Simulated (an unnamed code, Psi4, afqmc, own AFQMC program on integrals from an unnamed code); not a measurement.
# C2H4O: results and run times by method

C2H4O has 7 atoms, and is taken here as neutral and with spin multiplicity 1. A run at the CCSDT(Q)/cc-pVTZ level (146 basis functions) took 59 s in the unnamed code, on one NVIDIA H100 GPU and 5 threads of an AMD EPYC 7R13 (Zen 3).

Neighbour distances: C–O 1.22 Å, C–C 1.50 Å, C–H 1.09 to 1.11 Å. Single points, computed with the unnamed code.

| Method | Basis | Energy (hartree) | Correlation energy (hartree) | HOMO–LUMO gap (eV) | Dipole (D) | Wall time | Hardware | Notes |
| --- | --- | --- | --- | --- | --- | --- | --- | --- |
| LDA | cc-pVTZ (146 functions) | −152.60304 | – | – | – | 8.5 s | 1 × NVIDIA H100 + 5 threads, AMD EPYC 7R13 (Zen 3) |  |
| PBE | cc-pVTZ (146 functions) | −153.70027 | – | 3.86 | – | 8.5 s | 1 × NVIDIA H100 + 5 threads, AMD EPYC 7R13 (Zen 3) |  |
| B97M-V | cc-pVTZ (146 functions) | −153.86332 | – | – | – | 7.5 s | 1 × NVIDIA H100 + 5 threads, AMD EPYC 7R13 (Zen 3) |  |
| r²SCAN | cc-pVTZ (146 functions) | −153.79953 | – | – | 2.80 | 4.8 s | 1 × NVIDIA H100 + 5 threads, AMD EPYC 7R13 (Zen 3) | also forces |
| HF | cc-pVTZ (146 functions) | −152.97278 | – | – | – | 4.2 s | 1 thread, AMD EPYC 7R13 (Zen 3) | unrestricted |
| B3LYP | cc-pVTZ (146 functions) | −153.89297 | – | – | – | 6.5 s | 1 × NVIDIA H100 + 5 threads, AMD EPYC 7R13 (Zen 3) |  |
| HSE06 | cc-pVTZ (146 functions) | −153.69863 | – | – | – | 2.3 s | 1 × NVIDIA H100 + 5 threads, AMD EPYC 7R13 (Zen 3) |  |
| ωB97X-V | cc-pVTZ (146 functions) | −153.83517 | – | – | – | 7.5 s | 1 × NVIDIA H100 + 5 threads, AMD EPYC 7R13 (Zen 3) |  |
| PBE-QIDH | cc-pVTZ (146 functions) | −153.68367 | – | – | – | 4.8 s | 1 × NVIDIA H100 + 5 threads, AMD EPYC 7R13 (Zen 3) | 3 frozen orbitals |
| RPA@PBE | cc-pVTZ (146 functions) | −153.85766 | −0.91793 | – | – | 3.9 s | 1 × NVIDIA H100 + 5 threads, AMD EPYC 7R13 (Zen 3) | 3 frozen orbitals |
| SC-NEVPT2(8,8) | STO-3G (19 functions) | −151.13186 | – | – | – | 12 s | 1 thread, AMD EPYC 7R13 (Zen 3) | frozen core |
| CCSD(T) | cc-pVDZ (62 functions) | −153.42892 | −0.50198 | – | – | 1.3 s | 1 thread, AMD EPYC 7R13 (Zen 3) | 3 frozen orbitals |
| BCCD(T) | cc-pVTZ (146 functions) | −153.58628 | −0.61350 | – | – | 9.0 s | 1 × NVIDIA H100 + 5 threads, AMD EPYC 7R13 (Zen 3) | 3 frozen orbitals |
| CCSDT(Q) | cc-pVTZ (146 functions) | −153.58780 | −0.61502 | – | – | 59 s | 1 × NVIDIA H100 + 5 threads, AMD EPYC 7R13 (Zen 3) | 3 frozen orbitals |
| CCSDTQ | 6-31G (35 functions) | −153.18129 | −0.33888 | – | – | 16 s | 1 × NVIDIA H100 + 5 threads, AMD EPYC 7R13 (Zen 3) | 3 frozen orbitals |
| full CI | STO-3G (19 functions) | −151.15577 | – | – | – | 15 s | 1 × NVIDIA H100 + 5 threads, AMD EPYC 7R13 (Zen 3) | 3 frozen orbitals |

No ratio to PBE/cc-pVTZ is drawn for the higher levels, because of different hardware or settings or a GPU on a shared host. A busy host probably lengthened the run of full CI/STO-3G.

Another geometry was used too. Neighbour distances: C–O 1.20 Å, C–C 1.49 Å, C–H 1.09 to 1.11 Å. Single points, computed with Psi4 1.11. Settings: def2-SVPD (95 functions).

| Method | Energy (hartree) | Correlation energy (hartree) | HOMO–LUMO gap (eV) | Dipole (D) | Notes |
| --- | --- | --- | --- | --- | --- |
| PBE | −153.54085 | – | 3.96 | 2.78 | also forces |
| r²SCAN | −153.63421 | – | 4.56 | 2.88 | also forces |
| HF | −152.81056 | – | 14.30 | 3.26 | also forces |
| ωB97M-V | −153.65638 | – | 11.58 | 2.94 |  |
| B2PLYP | −153.57509 | – | – | – | 3 frozen orbitals; density fitting for correlation |
| MP2 | −153.28585 | −0.47528 | – | – | 3 frozen orbitals |
| MP3 | −153.30425 | −0.49369 | – | – | 3 frozen orbitals |
| CCSD(T) | −153.32959 | −0.51903 | – | – | 3 frozen orbitals |

MP2 gives 92 % of the correlation energy of CCSD(T).

Another geometry was used too. Neighbour distances: C–O 1.20 Å, C–C 1.50 Å, C–H 1.10 to 1.12 Å. Single point, run with afqmc (an in-house AFQMC program). Settings: def2-TZVP (117 functions); 18 correlated electrons; integrals made beforehand; AFQMC/HF (phaseless, with the HF trial state; statistical error 1.29 millihartree). Result: energy −153.58535 hartree.

Neighbour distances at the start: C–O 1.21 Å, C–C 1.51 Å, C–H 1.11 to 1.14 Å. Geometry optimisations, computed with the unnamed code.

| Method | Basis | Energy (hartree) | Dipole (D) | Wall time | Hardware | Notes |
| --- | --- | --- | --- | --- | --- | --- |
| PBE-D4 | def2-SVP (62 functions) | −153.53082 | 2.50 | 2.9 s | 2 threads, Arm Neoverse V1 |  |
| r²SCAN-D4 | def2-TZVPP (149 functions) | −153.80613 | 2.79 | 10 s | 4 threads, Arm Neoverse V1 |  |
| B3LYP-D4 | def2-TZVPP (149 functions) | −153.90449 | 2.81 | 8.3 s | 4 threads, Arm Neoverse V1 |  |
| B2PLYP | def2-TZVPP (149 functions) | −153.77227 | – | 22 s | 4 threads, Arm Neoverse V2 | 3 frozen orbitals |

No ratio to PBE-D4/def2-SVP is drawn for r²SCAN-D4/def2-TZVPP, B3LYP-D4/def2-TZVPP or B2PLYP/def2-TZVPP, since the runs differ in hardware and settings.

The CCSDT(Q)/cc-pVTZ run was launched with `dft run in.yaml --threads 5 --pin off --events-out ev --progress --plain --max-ram 130560MiB --backend cuda --devices 0, --max-vram 75GiB`.

Times are wall-clock times, each measured once on a host shared with other jobs, which makes it rough. Other jobs may have used the GPU too. The unnamed code was a development build of December 2026, and later builds may differ in speed. Unless noted, its times include a search for a lower state from other starts. Results belong to these settings; their convergence is not shown here.
